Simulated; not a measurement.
# The cost of calculations on Sn2H

Sn2H has 3 atoms, and is taken here as neutral and with spin multiplicity 2. A run at the CCSD(T)/def2-TZVPP level (114 basis functions) took 73 s, on 4 threads of an Arm Neoverse V1, building on an earlier run. Every run below took under five minutes.

Neighbour distances: Sn–Sn 2.58 Å, Sn–H 1.72 Å. Single points, run with an electronic-structure code. Settings: unrestricted; no search from other starts; core potential; started from an earlier run. Each run used 4 threads of an Arm Neoverse V1.

| Method | Basis | Energy (hartree) | Correlation energy (hartree) | Wall time | Notes |
| --- | --- | --- | --- | --- | --- |
| LDA | def2-TZVP (106 functions) | −428.49793 | – | 2.9 s |  |
| revPBE-D4 | def2-TZVP (106 functions) | −429.27777 | – | 6.0 s |  |
| r²SCAN-D4 | def2-TZVP (106 functions) | −429.33319 | – | 7.5 s |  |
| PBE0-D4 | def2-TZVP (106 functions) | −429.18411 | – | 8.5 s |  |
| CCSD(T) | def2-TZVPP (114 functions) | −427.87725 | −0.61615 | 73 s | 8 frozen orbitals |

No ratio to LDA/def2-TZVP is drawn for r²SCAN-D4/def2-TZVP, PBE0-D4/def2-TZVP or CCSD(T)/def2-TZVPP, because of different settings or a start from an earlier run. ⟨S²⟩ of the unrestricted determinant reaches 1.38, against 0.75 for a pure spin state. The T1 diagnostic reaches 0.050, so coupled cluster is less dependable here than usual.

The CCSD(T)/def2-TZVPP run was launched with `dft run in.yaml --threads 4 --pin off --events-out ev --progress --plain --max-ram 3916MiB`.

Times are wall-clock times, each measured once on a shared host, where other jobs can slow it. The times of the program are those of a development build of December 2026. Results belong to these settings; their convergence is not shown here.
